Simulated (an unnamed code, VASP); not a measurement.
# LiBaF3: results and run times by method

The system is a crystal of composition LiBaF3. A run at the G₀W₀@PBE level (5 atoms, 4×4×4 k mesh) needed 17 s in the unnamed code, on one NVIDIA H100 GPU and 2 threads of an AMD EPYC 7R13 (Zen 3).

Cell: 5 atoms, space group Pm-3m, edges of 3.989 Å, angles of 90°, 12.69 Å³ per atom. Single points, computed with the unnamed code. Settings: no spin polarisation.

| Method | Basis | k mesh | Gap (eV) | Pressure (GPa) | Wall time | Hardware | Notes |
| --- | --- | --- | --- | --- | --- | --- | --- |
| PBE | PAW, 420 eV | 4×4×4 | 6.73 | 2.6 | 1.3 s | 1 thread, Arm Neoverse V1 | also forces and stress |
| r²SCAN | PAW, 500 eV | 4×4×4 | 7.39 | −0.4 | 4.9 s | 1 thread, AMD EPYC 7R43 (Zen 3) | also forces and stress |
| HSE06 | PAW, 420 eV | 4×4×4 | 8.74 | 0.5 | 24 s | 1 × NVIDIA H100 + 2 threads, AMD EPYC 7R13 (Zen 3) | also forces, stress and bands on a path |
| HSE06 | PAW, 420 eV | 6×6×6 | 8.74 | 0.5 | 61 s | 1 × NVIDIA H100 + 2 threads, AMD EPYC 7R13 (Zen 3) | also forces, stress and bands on a path |
| PBE0 | PAW, 420 eV | 4×4×4 | 9.51 | 0.3 | 27 s | 1 × NVIDIA H100 + 2 threads, AMD EPYC 7R13 (Zen 3) | also forces, stress, bands on a path and fields on a grid |
| G₀W₀@HSE06 | PAW, 420 eV | 4×4×4 | 10.57 | – | 32 s | 1 × NVIDIA H100 + 2 threads, AMD EPYC 7R13 (Zen 3) | 144 empty bands; screening to 100 eV; contour deformation |
| G₀W₀@PBE | PAW, 420 eV | 4×4×4 | 9.80 | – | 17 s | 1 × NVIDIA H100 + 2 threads, AMD EPYC 7R13 (Zen 3) | 319 empty bands; screening to 170 eV; contour deformation |
| G₀W₀@PBEsol | PAW, 420 eV | 4×4×4 | 9.86 | – | 8.4 s | 1 × NVIDIA H100 + 2 threads, AMD EPYC 7R13 (Zen 3) | 319 empty bands; screening to 170 eV; contour deformation |

No ratio to PBE is drawn for the higher levels, since the runs differ in hardware and settings. The gap is 2.01 eV wider with HSE06 (4×4×4 mesh) than with PBE. The 10.57 eV of G₀W₀@HSE06 is a quasiparticle gap; its starting point has 8.74 eV.

The cell is the same as above. Single points, run with VASP 6.6.1. Settings: a 4×4×4 k mesh; no spin polarisation.

| Method | Basis | Gap (eV) | Pressure (GPa) | Notes |
| --- | --- | --- | --- | --- |
| PBE | PAW (Ba_sv, F, Li_sv), 520 eV | 6.65 | – | also fields on a grid |
| r²SCAN | PAW (Ba_sv, F, Li_sv), 830 eV | 7.33 | 0.5 |  |
| HSE06 | PAW (Ba_sv, F, Li_sv), 520 eV | 8.70 | – | PRECFOCK = Fast; also bands on a path |
| G₀W₀@LDA | PAW (Ba_sv_GW, F_GW, Li_GW), 500 eV | 9.93 | – | 280 bands; screening to 150 eV; PRECFOCK = Fast |
| evGW₀@LDA | PAW (Ba_sv_GW, F_GW, Li_GW), 500 eV | 10.59 | – | 280 bands; screening to 150 eV; 4 iterations; PRECFOCK = Fast |

From PBE to HSE06 the gap goes from 6.65 to 8.70 eV. The 9.93 eV of G₀W₀@LDA is a quasiparticle gap; its starting point has 6.55 eV.

The starting cell is the same as above. Relaxations of cell and atoms, computed with the unnamed code. Settings: no spin polarisation.

| Method | Basis | k mesh | Relaxed volume (Å³/atom) | Gap (eV) | Wall time | Hardware |
| --- | --- | --- | --- | --- | --- | --- |
| PBE | PAW, 420 eV | 6×6×6 | 13.14 | 6.67 | 3.6 s | 2 threads, AMD EPYC 7R13 (Zen 3) |
| r²SCAN | PAW, 500 eV | 7×7×7 | 12.63 | 7.40 | 24 s | 2 threads, Intel Xeon at 2.5 GHz (Skylake/Cascade Lake) |

No ratio is drawn from the two times, since the runs differ in hardware and settings.

The r²SCAN (unnamed code, relaxation) run was launched with `dft run input.yaml --threads 2 --pin off --max-ram 5632MiB --backend cpu --events-out ev --progress --plain --runs-dir out`.

Each time is the wall time of a single run on a host shared with other jobs, which makes it rough. Other jobs may have used the GPU too. The unnamed code was a development build of December 2026, and later builds may differ in speed. Gaps are read on the k mesh, which can miss the band edges. Results belong to these settings; their convergence is not shown here.
